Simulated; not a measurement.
# Pt2Au: results and run times by method

Pt2Au has 3 atoms, and is taken here with a charge of +1 and with spin multiplicity 3, which need not be its ground state. A run at the PBE0-D4/def2-TZVP level (120 basis functions) finished in 6.5 s, on 4 threads of an Arm Neoverse V2. Every run below took under ten seconds.

Neighbour distances: Pt–Au 2.59 Å, Pt–Pt 2.49 Å. Single points, run with an electronic-structure code. Settings: def2-TZVP (120 functions); unrestricted; no search from other starts; core potential. Each run used 4 threads of an Arm Neoverse V2.
- PBE-D4 (started from an earlier run): 2.8 s; energy −374.28423 hartree
- r²SCAN-D4 (started from an earlier run): 6.5 s; energy −374.30350 hartree
- PBE0-D4: 6.5 s; energy −374.11544 hartree

No ratio to PBE-D4 is drawn for r²SCAN-D4 or PBE0-D4, because of different settings or a start from an earlier run.

The PBE0-D4 run was launched with `dft run in.yaml --threads 4 --pin off --events-out ev --progress --plain --max-ram 3916MiB`.

Each time is the wall time of a single run on a host shared with other jobs, which makes it rough. The times of the program are those of a development build of December 2026. The results hold for the settings shown, and need not be converged.
